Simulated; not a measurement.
# How long does RPA@PBE take for C2H6Co?

C2H6Co has 9 atoms, and is taken here as neutral and with spin multiplicity 2. A run at the RPA@PBE/def2-TZVP level (143 basis functions) needed 4.2 s, on 4 threads of an Arm Neoverse V2, building on an earlier run. Every run below took under a minute.

Neighbour distances: Co–C 1.88 Å, C–H 1.09 to 1.10 Å. Single points, run with an electronic-structure code. Settings: unrestricted; no search from other starts. Hardware for each run: 4 threads of an Arm Neoverse V2.

| Method | Basis | Energy (hartree) | Correlation energy (hartree) | Wall time | Notes |
| --- | --- | --- | --- | --- | --- |
| LDA | def2-TZVP (143 functions) | −1459.25733 | – | 2.4 s | started from an earlier run |
| PBE-D4 | def2-TZVP (143 functions) | −1462.24209 | – | 5.0 s | started from an earlier run |
| r²SCAN-D4 | def2-TZVP (143 functions) | −1462.51410 | – | 14 s | started from an earlier run |
| HF | STO-3G (34 functions) | −1444.58022 | – | 0.50 s |  |
| B3LYP-D4 | def2-TZVP (143 functions) | −1462.63083 | – | 8.0 s | started from an earlier run |
| BHLYP-D4 | def2-TZVP (143 functions) | −1462.44719 | – | 15 s | started from an earlier run |
| PBE0-D4 | def2-TZVP (143 functions) | −1462.23377 | – | 10 s | started from an earlier run |
| PBE-QIDH | def2-TZVP (143 functions) | −1462.01621 | – | 14 s | 7 frozen orbitals; started from an earlier run |
| RPA@PBE | def2-TZVP (143 functions) | −1461.86097 | −1.47540 | 4.2 s | 7 frozen orbitals; started from an earlier run |

No ratio to PBE-D4/def2-TZVP is drawn for the higher levels, because of a start from an earlier run. ⟨S²⟩ of the unrestricted determinant reaches 2.70, against 0.75 for a pure spin state.

The RPA@PBE/def2-TZVP run was launched with `dft run in.yaml --threads 4 --pin off --events-out ev --progress --plain --max-ram 3916MiB`.

Each time is the wall time of a single run on a host shared with other jobs, which makes it rough. The program was a development build of December 2026, and later builds may differ in speed. The results hold for the settings shown, and need not be converged.
